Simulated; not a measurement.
# C5H10OSi: results and run times by method

C5H10OSi (SMILES C#CC[SiH2]COC) has 17 atoms, and is taken here as neutral and with spin multiplicity 1. A run at the r²SCAN-D4/def2-SVP level (152 basis functions) needed 5.4 s, on 2 threads of an Intel Xeon at 2.5 GHz (Skylake/Cascade Lake). Every run below took under ten seconds.

Neighbour distances include: Si–C 1.91 to 1.92 Å, C–O 1.40 to 1.42 Å, C–C 1.20 to 1.44 Å, Si–H 1.47 Å. Single points, computed with an electronic-structure code. Each one ran with 2 threads of an Intel Xeon at 2.5 GHz (Skylake/Cascade Lake).
- r²SCAN-D4 (def2-SVP, 152 functions; no search from other starts): 5.4 s; energy −560.68781 hartree, HOMO–LUMO gap 5.92 eV
- HF (STO-3G, 49 functions): 0.90 s; energy −552.22277 hartree

No ratio is drawn from the two times, since the runs differ in settings.

The r²SCAN-D4/def2-SVP run was launched with `dft run input.yaml --threads 2 --pin off --max-ram 5220MiB --events-out events.jsonl --progress --plain --runs-dir runs`.

Each time is the wall time of a single run on a host shared with other jobs, which makes it rough. The program was a development build of December 2026, and later builds may differ in speed. Unless noted, its times include a search for a lower state from other starts. Results belong to these settings; their convergence is not shown here.
